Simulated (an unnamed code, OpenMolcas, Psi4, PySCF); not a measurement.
# SiCl3 at 16 levels of theory: results, times and hardware

SiCl3 (SMILES Cl[Si+](Cl)Cl) has 4 atoms, and is taken here with a charge of +1 and with spin multiplicity 1. A run at the CCSD(T)/aug-cc-pVDZ level (108 basis functions) finished in 28 s in the unnamed code, on 1 thread of an Arm Neoverse V2.

Neighbour distances: Si–Cl 1.95 Å. Single points, computed with the unnamed code. Settings: aug-cc-pVDZ (108 functions). Each one ran with 1 thread of an Arm Neoverse V2.

| Method | Energy (hartree) | Correlation energy (hartree) | HOMO–LUMO gap (eV) | Wall time | Notes |
| --- | --- | --- | --- | --- | --- |
| BLYP | −1669.90305 | – | 4.83 | 11 s |  |
| PBE | −1669.20607 | – | 4.84 | 9.3 s |  |
| r²SCAN | −1669.80148 | – | 5.42 | 22 s |  |
| HF | −1667.27888 | – | 13.90 | 5.4 s |  |
| B3LYP | −1669.96896 | – | 6.61 | 13 s |  |
| HSE06 | −1669.31518 | – | 6.30 | 15 s |  |
| PBE0 | −1669.34383 | – | 7.08 | 13 s |  |
| B2PLYP | −1669.36785 | – | – | 21 s | 20 frozen orbitals |
| MP2 | −1667.78660 | −0.50772 | – | 6.6 s | 20 frozen orbitals |
| RPA@PBE | −1668.05292 | −0.81114 | – | 17 s | 20 frozen orbitals |
| CCSD(T) | −1667.83991 | −0.56103 | – | 28 s | 20 frozen orbitals |

At the same numerical settings on the same kind of machine, B2PLYP took about 2.3 times as long as PBE, MP2 about 0.71 times and RPA@PBE about 1.9 times. A ratio under one can come from fewer iterations or a quieter host. No ratio to PBE is drawn for CCSD(T), since the runs differ in settings. MP2 gives 90 % of the correlation energy of CCSD(T).

The geometry is the same as above. Single points, run with PySCF 2.14.0. Settings: STO-3G (36 functions).

| Method | Energy (hartree) | Correlation energy (hartree) | HOMO–LUMO gap (eV) | Notes |
| --- | --- | --- | --- | --- |
| PBE | −1650.75543 | – | 4.83 |  |
| r²SCAN | −1651.48225 | – | 5.32 |  |
| HF | −1649.18468 | – | 14.33 | also forces |
| B3LYP | −1651.49550 | – | 6.63 |  |
| B2PLYP | −1650.90070 | – | – | 20 frozen orbitals |
| MP2 | −1649.24687 | −0.06219 | – | 20 frozen orbitals |
| CISD | −1649.25690 | −0.07222 | – | 20 frozen orbitals |
| CCSD(T) | −1649.26302 | −0.07833 | – | 20 frozen orbitals |
| CCSDT(Q) | −1649.26389 | −0.07921 | – | 20 frozen orbitals |

CCSDT(Q) lies 0.87 millihartree below CCSD(T).

The geometry is the same as above. Single points, computed with Psi4 1.11. Settings: aug-cc-pVDZ (108 functions).

| Method | Energy (hartree) | Correlation energy (hartree) | HOMO–LUMO gap (eV) | Notes |
| --- | --- | --- | --- | --- |
| PBE | −1669.20607 | – | 4.84 |  |
| r²SCAN | −1669.80123 | – | 5.42 |  |
| HF | −1667.27888 | – | 13.90 | also forces |
| ωB97M-V | −1669.84187 | – | 11.37 |  |
| DSD-PBEP86 | −1668.62715 | – | – | 20 frozen orbitals; density fitting for correlation |
| MP2 | −1667.78660 | −0.50772 | – | 20 frozen orbitals |
| MP3 | −1667.82231 | −0.54343 | – | 20 frozen orbitals |
| CCSD(T) | −1667.83991 | −0.56103 | – | 20 frozen orbitals |

MP2 gives 90 % of the correlation energy of CCSD(T).

The geometry is the same as above. Single points, computed with OpenMolcas 26.06. Settings: aug-cc-pVDZ (108 functions). Each run used 1 thread of an Arm Neoverse V1.

| Method | Energy (hartree) | Correlation energy (hartree) | HOMO–LUMO gap (eV) | Notes |
| --- | --- | --- | --- | --- |
| PBE | −1669.20608 | – | 4.84 | also forces |
| r²SCAN | −1669.80141 | – | 5.42 | also forces |
| HF | −1667.27888 | – | 13.90 | also forces |
| B3LYP | −1669.96896 | – | 6.61 | also forces |
| B2PLYP | −1669.36785 | – | – | 20 frozen orbitals |
| MP2 | −1667.78660 | −0.50772 | – | 20 frozen orbitals |
| CCSD(T) | −1667.83991 | −0.56103 | – | 20 frozen orbitals; Cholesky decomposition |

The CCSD(T)/aug-cc-pVDZ (unnamed code) run was launched with `dft run molecule.yaml --threads 1 --pin off --max-ram 3480MiB --events-out events.jsonl --progress --plain --runs-dir runs`.

Times are wall-clock times, each measured once on a shared host, where other jobs can slow it. The times of the unnamed code are those of a development build of December 2026. Unless noted, its times include a search for a lower state from other starts. The results hold for the settings shown, and need not be converged.
